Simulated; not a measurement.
# C2H4FNO: results and run times by method

C2H4FNO (SMILES N=COCF) has 9 atoms, and is taken here as neutral and with spin multiplicity 1. A run at the CCSD(T)/def2-TZVPP level (211 basis functions) took 2.4 min, on 2 threads of an Arm Neoverse V1.

Neighbour distances include: C–F 1.35 Å, C–O 1.35 to 1.40 Å, C–N 1.26 Å, N–H 1.02 Å. Single points, computed with an electronic-structure code. Each one ran with 2 threads of an Arm Neoverse V1.

| Method | Basis | Energy (hartree) | Correlation energy (hartree) | HOMO–LUMO gap (eV) | Dipole (D) | Wall time | Notes |
| --- | --- | --- | --- | --- | --- | --- | --- |
| LDA | def2-TZVPP (211 functions) | −306.20786 | – | 5.71 | – | 1.4 s |  |
| revPBE-D4 | def2-TZVPP (211 functions) | −308.46314 | – | 5.89 | – | 2.2 s |  |
| B97M-V | def2-TZVPP (211 functions) | −308.47089 | – | 6.75 | – | 11 s |  |
| r²SCAN-D4 | def2-TZVPP (211 functions) | −308.38695 | – | 6.46 | 1.15 | 6.0 s | also forces |
| HSE06-D4 | def2-TZVPP (211 functions) | −308.19749 | – | 7.80 | – | 3.7 s |  |
| PBE0-D4 | def2-TZVPP (211 functions) | −308.21211 | – | 8.60 | – | 3.3 s |  |
| r²SCAN0-D4 | def2-TZVPP (211 functions) | −308.34282 | – | 9.00 | – | 6.0 s |  |
| B2PLYP | def2-TZVPP (211 functions) | −308.32781 | – | – | – | 6.0 s | 5 frozen orbitals |
| MP2 | def2-QZVPP (405 functions) | −308.01982 | −1.08762 | – | – | 25 s | 5 frozen orbitals |
| RPA@PBE | def2-TZVPP (211 functions) | −308.42827 | −1.57097 | – | – | 6.5 s | 5 frozen orbitals |
| CCSD(T) | def2-TZVPP (211 functions) | −307.98782 | −1.06954 | – | – | 2.4 min | 5 frozen orbitals |

On like hardware and at like settings, B2PLYP/def2-TZVPP took about 4.3 times as long as LDA/def2-TZVPP, RPA@PBE/def2-TZVPP about 4.7 times and CCSD(T)/def2-TZVPP about 100 times. No ratio to LDA/def2-TZVPP is drawn for r²SCAN-D4/def2-TZVPP or MP2/def2-QZVPP, since the runs differ in settings.

The CCSD(T)/def2-TZVPP run was launched with `dft run in.yaml --threads 2 --pin off --events-out ev --progress --plain --max-ram 4352MiB`.

Times are wall-clock times, each measured once on a host shared with other jobs, which makes it rough. The times of the program are those of a development build of December 2026. Unless noted, its times include a search for a lower state from other starts. Results belong to these settings; their convergence is not shown here.
